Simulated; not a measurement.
What PBE and r²SCAN cost for V2Bi4O11

The system is a periodic cell of composition V2Bi4O11. A run at the r²SCAN level (17 atoms, 4×4×3 k mesh) took 64 s, on 1 thread of an AMD EPYC 9R45 (Zen 5). Every run below took under five minutes.

Cell: 17 atoms, edges of 5.967, 6.033 and 8.130 Å, angles of 68.2°, 86.5° and 80.3°, 15.77 Å³ per atom. Single points with forces, stress, populations and field gradients, computed with an electronic-structure code. Settings: a 4×4×3 k mesh; no spin polarisation. Hardware for each run: 1 thread of an AMD EPYC 9R45 (Zen 5).

Method  Basis        Gap (eV)  Pressure (GPa)  Largest force (eV/Å)  Wall time
PBE     PAW, 420 eV  2.37      −2.1            1.129                 30 s
r²SCAN  PAW, 500 eV  2.67      −6.2            1.676                 64 s

No cost ratio is given, since the runs differ in settings. The forces show that the atoms are well away from equilibrium.

The r²SCAN run was launched with:
    dft run input.yaml --threads 1 --pin off --max-ram 2560MiB --backend cpu --events-out ev --progress --plain --runs-dir out

Each time is the wall time of a single run on a host shared with other jobs, which makes it rough. The times of the program are those of a development build of December 2026. Gaps are read on the k mesh, which can miss the band edges. The results hold for the settings shown, and need not be converged.
